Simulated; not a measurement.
# Timings for CH3BFO: SVWN5, CCSD(T) and more

CH3BFO (SMILES CB([O])F) has 7 atoms, and is taken here as neutral and with spin multiplicity 2. A run at the CCSD(T)/aug-cc-pVDZ level (119 basis functions) took 4.5 min, on 1 thread of an Intel Xeon Platinum 8375C (Ice Lake). Every run below took under five minutes.

Neighbour distances: B–F 1.33 Å, B–O 1.34 Å, B–C 1.57 Å, C–H 1.09 Å. Single points, run with an electronic-structure code. Settings: unrestricted. Each one ran with 1 thread of an Intel Xeon Platinum 8375C (Ice Lake).

| Method | Basis | Energy (hartree) | Correlation energy (hartree) | Wall time | Notes |
| --- | --- | --- | --- | --- | --- |
| SVWN5 | aug-cc-pVDZ (119 functions) | −238.06249 | – | 7.2 s |  |
| revPBE | aug-cc-pVDZ (119 functions) | −239.82325 | – | 11 s |  |
| r²SCAN | aug-cc-pVDZ (119 functions) | −239.78300 | – | 18 s |  |
| HF | aug-cc-pVDZ (119 functions) | −238.70718 | – | 8.1 s |  |
| B3LYP | 6-31G* (66 functions) | −239.87430 | – | 7.5 s |  |
| PBE0 | aug-cc-pVDZ (119 functions) | −239.64180 | – | 16 s |  |
| MP2 | aug-cc-pVDZ (119 functions) | −239.28658 | −0.57940 | 7.8 s | 4 frozen orbitals |
| CCSD(T) | aug-cc-pVDZ (119 functions) | −239.34024 | −0.63306 | 4.5 min | 4 frozen orbitals |

No ratio to SVWN5/aug-cc-pVDZ is drawn for the higher levels, because of different settings or searches for a lower state. MP2/aug-cc-pVDZ gives 92 % of the correlation energy of CCSD(T)/aug-cc-pVDZ.

The CCSD(T)/aug-cc-pVDZ run was launched with `dft run job.yaml --threads 1 --pin off --max-ram 2610MiB --events-out events.jsonl --progress --plain --runs-dir runs`.

Each time is the wall time of a single run on a shared host, where other jobs can slow it. The times of the program are those of a development build of December 2026. Unless noted, its times include a search for a lower state from other starts. The results hold for the settings shown, and need not be converged.
